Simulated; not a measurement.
# Timings for C2H11NOSi2: r²SCAN, CCSD(T) and more

C2H11NOSi2 (SMILES CCN([SiH3])[SiH2]O) has 17 atoms, and is taken here as neutral and with spin multiplicity 1. A run at the CCSD(T)/def2-SVP level (147 basis functions) finished in 28 s, on 4 threads of an Arm Neoverse V1.

Neighbour distances include: Si–O 1.67 Å, Si–N 1.74 to 1.75 Å, C–N 1.47 Å, C–C 1.52 Å. Single points, computed with an electronic-structure code. Each run used 4 threads of an Arm Neoverse V1.
- MP2 (def2-TZVPP, 362 functions; 14 frozen orbitals): 10 s; energy −790.58161 hartree, correlation energy −1.05902 hartree
- CCSD(T) (def2-SVP, 147 functions; 14 frozen orbitals): 28 s; energy −790.00909 hartree, correlation energy −0.94754 hartree

No cost ratio is given, since the runs differ in settings.

Another geometry was used too. Neighbour distances include: Si–O 1.63 Å, Si–N 1.73 to 1.74 Å, C–N 1.45 Å, C–C 1.52 Å. Single point, computed with an electronic-structure code. Settings: def2-SVP (147 functions); no search from other starts. r²SCAN-D4 took 2.3 s on 4 threads of an Arm Neoverse V1. Result: energy −791.34619 hartree.

The CCSD(T)/def2-SVP run was launched with `dft run input.yaml --threads 4 --pin off --max-ram 7830MiB --events-out events.jsonl --progress --plain --runs-dir runs`.

Times are wall-clock times, each measured once on a shared host, where other jobs can slow it. The program was a development build of December 2026, and later builds may differ in speed. Unless noted, its times include a search for a lower state from other starts. Results belong to these settings; their convergence is not shown here.
